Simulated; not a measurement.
# How long does HSE06 take for Al16BiHO23?

The system is a supercell of composition Al16BiHO23 with a charge of −1 per cell. A run at the HSE06 level (41 atoms, 1×1×1 shifted k mesh) finished in 24 s, on one NVIDIA H100 GPU and 4 threads of an AMD EPYC 7R13 (Zen 3). Every run below took under a minute.

Cell: 41 atoms, edges of 5.139, 10.279 and 10.279 Å, angles of 55.3°, 8.35 Å³ per atom. Single points with forces, populations and analysis of states, run with an electronic-structure code. Settings: a 1×1×1 shifted k mesh; spin-polarised; symmetry off. Each one ran with one NVIDIA H100 GPU and 4 threads of an AMD EPYC 7R13 (Zen 3).
- r²SCAN (plane waves to 500 eV with PAW): 4.7 s; gap 1.16 eV, largest force 0.223 eV/Å, net moment 1.00 μB
- HSE06 (plane waves to 420 eV with PAW): 24 s; gap 1.72 eV, largest force 0.236 eV/Å, net moment 1.00 μB

No cost ratio is given, since the runs differ in settings. At one k point in this cell, the results of HSE06 may be off.

The HSE06 run was launched with `dft run in.yaml --threads 4 --pin off --max-ram 42750MiB --runs-dir r --events-out ev --progress --plain --backend cuda --devices 0, --max-vram 37GiB`.

Times are wall-clock times, each measured once on a host shared with other jobs, which makes it rough. Other jobs may have used the GPU too. The program was a development build of December 2026, and later builds may differ in speed. With spin, its times can include a search for a lower state. Gaps lie between the cell's highest filled and lowest empty level on the k mesh. The 1×1×1 mesh is coarse, and a denser one would cost more. Results belong to these settings; their convergence is not shown here.
